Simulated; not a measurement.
# Timings for SiH6O2Cl2: PBE, CCSD(T) and more

SiH6O2Cl2 has 11 atoms, and is taken here as neutral and with spin multiplicity 1. A run at the CCSD(T)/def2-TZVPP level (272 basis functions) needed 2.4 min, on 8 threads of an Arm Neoverse V2. Every run below took under five minutes.

Neighbour distances: Si–Cl 2.07 Å, Si–H 1.47 Å, O–H 0.96 to 0.98 Å. No bond of normal length joins SiH2Cl2, H2O and H2O, which come within 1.81 Å. The geometry need not be a minimum. Single points, run with an electronic-structure code. Hardware for each run: 8 threads of an Arm Neoverse V2.

| Method | Basis | Energy (hartree) | Correlation energy (hartree) | HOMO–LUMO gap (eV) | Wall time | Notes |
| --- | --- | --- | --- | --- | --- | --- |
| LDA | def2-TZVPP (272 functions) | −1358.91733 | – | – | 0.95 s |  |
| PBE-D4 | def2-TZVPP (272 functions) | −1363.48704 | – | – | 1.4 s |  |
| B97M-V | def2-TZVPP (272 functions) | −1363.81118 | – | – | 4.9 s |  |
| r²SCAN-D4 | def2-TZVPP (272 functions) | −1364.01270 | – | – | 3.0 s |  |
| HF | STO-3G (43 functions) | −1345.97843 | – | – | 0.10 s |  |
| B3LYP-D4 | def2-TZVPP (272 functions) | −1364.24342 | – | – | 2.2 s |  |
| PBE0-D4 | def2-TZVPP (272 functions) | −1363.59176 | – | 8.76 | 2.4 s |  |
| ωB97M-V | def2-TZVPP (272 functions) | −1364.05076 | – | – | 6.0 s |  |
| B2PLYP | def2-TZVPP (272 functions) | −1363.69299 | – | – | 3.7 s | 17 frozen orbitals |
| MP2 | def2-QZVPP (504 functions) | −1362.53976 | −1.12852 | – | 15 s | 17 frozen orbitals |
| RPA@PBE | def2-TZVPP (272 functions) | −1362.98105 | −1.67547 | – | 3.7 s | 17 frozen orbitals |
| CCSD(T) | def2-TZVPP (272 functions) | −1362.49829 | −1.12905 | – | 2.4 min | 17 frozen orbitals |

On like hardware and at like settings, B2PLYP/def2-TZVPP took about 2.6 times as long as PBE-D4/def2-TZVPP, RPA@PBE/def2-TZVPP about 2.6 times and CCSD(T)/def2-TZVPP about 100 times. No ratio to PBE-D4/def2-TZVPP is drawn for MP2/def2-QZVPP, since the runs differ in settings.

The CCSD(T)/def2-TZVPP run was launched with `dft run in.yaml --threads 8 --pin off --events-out ev --progress --plain --max-ram 19148MiB`.

Times are wall-clock times, each measured once on a host shared with other jobs, which makes it rough. The times of the program are those of a development build of December 2026. Unless noted, its times include a search for a lower state from other starts. The results hold for the settings shown, and need not be converged.
